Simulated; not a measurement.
How long does CCSD(T) take for C4H6O2?

C4H6O2 has 12 atoms, and is taken here with a charge of +1 and with spin multiplicity 2. A run at the CCSD(T)/def2-SVP level (114 basis functions) finished in 2.1 min, on 1 thread of an AMD EPYC 9R45 (Zen 5). Every run below took under five minutes.

Neighbour distances: C–O 1.20 Å, C–C 1.49 to 1.54 Å, C–H 1.09 Å. Single points, run with an electronic-structure code. Settings: def2-SVP (114 functions); unrestricted. Each run used 1 thread of an AMD EPYC 9R45 (Zen 5).

Method   Energy (hartree)  Correlation energy (hartree)  Wall time  Notes
PBE      −305.56577        –                             5.7 s
SVWN5    −303.40610        –                             3.3 s
r²SCAN   −305.74634        –                             10 s
HF       −304.12133        –                             13 s
B3LYP    −305.90970        –                             7.5 s
PBE0     −305.56090        –                             8.1 s
MP2      −304.96548        −0.84415                      11 s       6 frozen orbitals
CCSD(T)  −305.08341        −0.96208                      2.1 min    6 frozen orbitals

No ratio to PBE is drawn for the higher levels, because of different settings or searches for a lower state. ⟨S²⟩ of the unrestricted determinant reaches 0.90, against 0.75 for a pure spin state. MP2 gives 88 % of the correlation energy of CCSD(T). The T1 diagnostic reaches 0.065, so coupled cluster is less dependable here than usual.

The CCSD(T) run was launched with:
    dft run run.yaml --threads 1 --pin off --max-ram 3480MiB --events-out events.jsonl --progress --plain --runs-dir runs

Times are wall-clock times, each measured once on a host shared with other jobs, which makes it rough. The times of the program are those of a development build of December 2026. Unless noted, its times include a search for a lower state from other starts. Results belong to these settings; their convergence is not shown here.
